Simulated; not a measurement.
# The cost of calculations on BSiH6OBr

BSiH6OBr has 10 atoms, and is taken here as neutral and with spin multiplicity 1. A run at the CCSD(T)/def2-TZVPP level (236 basis functions) took 73 s, on 8 threads of an Arm Neoverse V2.

Neighbour distances include: Si–O 1.67 Å, B–O 1.35 Å, Br–H 1.43 Å, Si–H 1.48 Å. No bond of normal length joins BSiH5O and HBr, which come within 1.96 Å. The geometry need not be a minimum. Single points, run with an electronic-structure code. Each run used 8 threads of an Arm Neoverse V2.

| Method | Basis | Energy (hartree) | Correlation energy (hartree) | HOMO–LUMO gap (eV) | Wall time | Notes |
| --- | --- | --- | --- | --- | --- | --- |
| LDA | def2-TZVPP (236 functions) | −2961.83888 | – | – | 0.65 s |  |
| PBE-D4 | def2-TZVPP (236 functions) | −2966.77176 | – | – | 1.0 s |  |
| B97M-V | def2-TZVPP (236 functions) | −2966.89444 | – | – | 4.0 s |  |
| r²SCAN-D4 | def2-TZVPP (236 functions) | −2967.34445 | – | – | 2.2 s |  |
| HF | STO-3G (43 functions) | −2932.02406 | – | – | 0.10 s |  |
| B3LYP-D4 | def2-TZVPP (236 functions) | −2967.52196 | – | – | 1.4 s |  |
| PBE0-D4 | def2-TZVPP (236 functions) | −2966.90308 | – | 7.28 | 1.4 s |  |
| ωB97M-V | def2-TZVPP (236 functions) | −2967.22772 | – | – | 4.1 s |  |
| PBE-QIDH | def2-TZVPP (236 functions) | −2966.49539 | – | – | 2.6 s | 16 frozen orbitals |
| MP2 | def2-QZVPP (453 functions) | −2965.69899 | −1.11278 | – | 10 s | 16 frozen orbitals |
| RPA@PBE | def2-TZVPP (236 functions) | −2965.72988 | −1.26369 | – | 2.5 s | 16 frozen orbitals |
| CCSD(T) | def2-TZVPP (236 functions) | −2965.35108 | −0.82922 | – | 73 s | 16 frozen orbitals |

On like hardware and at like settings, PBE-QIDH/def2-TZVPP took about 2.6 times as long as PBE-D4/def2-TZVPP, RPA@PBE/def2-TZVPP about 2.5 times and CCSD(T)/def2-TZVPP about 73 times. No ratio to PBE-D4/def2-TZVPP is drawn for MP2/def2-QZVPP, since the runs differ in settings.

The CCSD(T)/def2-TZVPP run was launched with `dft run in.yaml --threads 8 --pin off --events-out ev --progress --plain --max-ram 19148MiB`.

Each time is the wall time of a single run on a shared host, where other jobs can slow it. The program was a development build of December 2026, and later builds may differ in speed. Unless noted, its times include a search for a lower state from other starts. The results hold for the settings shown, and need not be converged.
